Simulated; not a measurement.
# Si127C129 at 2 levels of theory: results, times and hardware

The system is a supercell of composition Si127C129. A run at the HSE06 level (256 atoms, 1×1×1 shifted k mesh) finished in 4.2 min, on one NVIDIA GB300 GPU and 8 threads of an Arm Neoverse V2. Every run below took under five minutes.

Cell: 256 atoms, edges of 12.312, 10.663 and 20.152 Å, angles of 90°, 10.33 Å³ per atom. Single point with forces, populations and analysis of states, computed with an electronic-structure code. Settings: plane waves to 420 eV with PAW; a 1×1×1 shifted k mesh; no spin polarisation; symmetry off. HSE06 took 4.2 min on one NVIDIA GB300 GPU and 8 threads of an Arm Neoverse V2. Result: gap 3.55 eV, largest force 0.152 eV/Å.

Starting cell: 256 atoms, edges of 12.312, 10.663 and 20.152 Å, angles of 90°, 10.33 Å³ per atom. Its atoms' positions may differ from those above. Relaxation of the atoms, computed with an electronic-structure code. Further output: populations. Settings: plane waves to 420 eV with PAW; a 1×1×1 shifted k mesh; no spin polarisation; symmetry off. PBEsol took 26 s on one NVIDIA GB300 GPU and 8 threads of an Arm Neoverse V2. Result: gap 2.49 eV.

The HSE06 run was launched with `dft run in.yaml --threads 8 --pin off --max-ram 118750MiB --runs-dir r --events-out ev --progress --plain --backend cuda --devices 0,`.

Each time is the wall time of a single run on a host shared with other jobs, which makes it rough. Other jobs may have used the GPU too. The program was a development build of December 2026, and later builds may differ in speed. Gaps lie between the cell's highest filled and lowest empty level on the k mesh. Results belong to these settings; their convergence is not shown here.
